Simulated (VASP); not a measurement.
The cost of calculations on P

The system is a crystal of composition P. A relaxation of cell and atoms at the r²SCAN level (4 atoms, 6×6×4 k mesh) finished in 17 min in VASP, with 1 MPI rank on an Intel Xeon 6975P-C (Granite Rapids).

Starting cell: 4 atoms, space group Cmce, edges of 5.505, 5.505 and 4.380 Å, angles of 90°, 90° and 145°, 19.03 Å³ per atom. Relaxations of cell and atoms, run with VASP 6.6.1. Settings: plane waves to 600 eV with PAW (P); a 6×6×4 k mesh; no spin polarisation.

Method         Relaxed volume (Å³/atom)  Gap (eV)  Wall time  Hardware
PBE-D3(BJ)     17.45                     none      8.0 min    1 MPI rank, Intel Xeon Platinum 8488C (Sapphire Rapids)
PBEsol-D3(BJ)  15.44                     none      8.2 min    1 MPI rank, AMD EPYC 9R45 (Zen 5)
r²SCAN         20.55                     0.30      17 min     1 MPI rank, Intel Xeon 6975P-C (Granite Rapids)

No ratio to PBE-D3(BJ) is drawn for r²SCAN, since the runs differ in hardware. The cell relaxes to 20.55 Å³ per atom with r²SCAN, against 17.45 with PBE-D3(BJ). The time of r²SCAN includes a first step with PBE, which took 20 s.

Each step of the r²SCAN run was launched with:
    mpirun -np 1 vasp_std > vasp.out

Each time is the wall time of a single run on a shared host, where other jobs can slow it. Gaps are read on the k mesh, which can miss the band edges. Results belong to these settings; their convergence is not shown here.
